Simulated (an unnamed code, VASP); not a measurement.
# CaIrSi3 at 3 levels of theory: results, times and hardware

The system is a crystal of composition CaIrSi3. A run at the LC-ωPBE level (5 atoms, 6×6×6 k mesh) took 2.8 min in the unnamed code, on 4 threads of an Arm Neoverse V1.

Cell: 5 atoms, space group I4mm, edges of 5.765 Å, angles of 137.4°, 137.4° and 61.8°, 17.35 Å³ per atom. Single points with forces, stress, populations and fields on a grid, computed with the unnamed code. Settings: plane waves to 420 eV with PAW; a 6×6×6 k mesh; no spin polarisation. Hardware for each run: 4 threads of an Arm Neoverse V1.

| Method | Gap (eV) | Pressure (GPa) | Largest force (eV/Å) | Wall time | Notes |
| --- | --- | --- | --- | --- | --- |
| PBE | none | 1.7 | 0.038 | 2.9 s |  |
| LC-ωPBE | none | −5.0 | 0.634 | 2.8 min | also DOS |

No ratio is drawn from the two times, since the runs differ in settings.

Another cell: 5 atoms, space group I4mm, edges of 5.763 Å, angles of 137.4°, 137.4° and 61.9°, 17.35 Å³ per atom. Single points with forces and stress, computed with VASP 6.6.1. Settings: plane waves to 520 eV with PAW (Ca_sv, Ir, Si); a 7×7×7 k mesh; no spin polarisation.

| Method | Gap (eV) | Pressure (GPa) | Largest force (eV/Å) | Hardware | Notes |
| --- | --- | --- | --- | --- | --- |
| PBE | none | 1.8 | 0.117 | 1 MPI rank, Intel Xeon 6975P-C (Granite Rapids) | also fields on a grid |
| r²SCAN | none | 0.0 | 0.115 | 1 MPI rank, AMD EPYC 9R45 (Zen 5) | also bands on a path |

The LC-ωPBE run was launched with `dft run input.yaml --threads 4 --pin off --max-ram 8192MiB --backend cpu --events-out ev --progress --plain --runs-dir out`.

Each time is the wall time of a single run on a shared host, where other jobs can slow it. The times of the unnamed code are those of a development build of December 2026. Results belong to these settings; their convergence is not shown here.
